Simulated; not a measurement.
What HF and r²SCAN cost for CH7N4

CH7N4 (SMILES N.[NH][C]([NH])N) has 12 atoms, and is taken here as neutral and with spin multiplicity 2. A run at the r²SCAN-D4/def2-SVP level (105 basis functions) needed 2.3 s, on 2 threads of an Intel Xeon Platinum 8488C (Sapphire Rapids).

Neighbour distances: C–N 1.30 to 1.36 Å, N–H 1.01 to 1.04 Å. No bond of normal length joins CH4N3 and NH3, which come within 1.70 Å. Single points, run with an electronic-structure code. Settings: unrestricted. Hardware for each run: 2 threads of an Intel Xeon Platinum 8488C (Sapphire Rapids).

Method     Basis                     Energy (hartree)  Wall time  Notes
r²SCAN-D4  def2-SVP (105 functions)  −260.91902        2.3 s      no search from other starts
HF         STO-3G (32 functions)     −256.31078        0.20 s

No ratio is drawn from the two times, since the runs differ in settings. ⟨S²⟩ of the unrestricted determinant reaches 1.04, against 0.75 for a pure spin state.

The r²SCAN-D4/def2-SVP run was launched with:
    dft run input.yaml --threads 2 --pin off --max-ram 4350MiB --events-out events.jsonl --progress --plain --runs-dir runs

Times are wall-clock times, each measured once on a shared host, where other jobs can slow it. The program was a development build of December 2026, and later builds may differ in speed. Unless noted, its times include a search for a lower state from other starts. The results hold for the settings shown, and need not be converged.
